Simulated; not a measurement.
# C4H11ClSi at 2 levels of theory: results, times and hardware

C4H11ClSi (SMILES CCC(C)[SiH2]Cl) has 17 atoms, and is taken here as neutral and with spin multiplicity 1. A run at the r²SCAN-D4/def2-SVP level (147 basis functions) finished in 3.9 s, on 2 threads of an Arm Neoverse V2. Every run below took under ten seconds.

Neighbour distances include: Si–Cl 2.02 Å, Si–C 1.91 Å, C–C 1.52 to 1.53 Å, Si–H 1.46 Å. Single points, computed with an electronic-structure code. Each one ran with 2 threads of an Arm Neoverse V2.
- r²SCAN-D4 (def2-SVP, 147 functions; no search from other starts): 3.9 s; energy −908.28600 hartree
- HF (STO-3G, 49 functions): 0.28 s; energy −896.30190 hartree

No ratio is drawn from the two times, since the runs differ in settings.

The r²SCAN-D4/def2-SVP run was launched with `dft run input.yaml --threads 2 --pin off --max-ram 4350MiB --events-out events.jsonl --progress --plain --runs-dir runs`.

Each time is the wall time of a single run on a host shared with other jobs, which makes it rough. The times of the program are those of a development build of December 2026. Unless noted, its times include a search for a lower state from other starts. The results hold for the settings shown, and need not be converged.
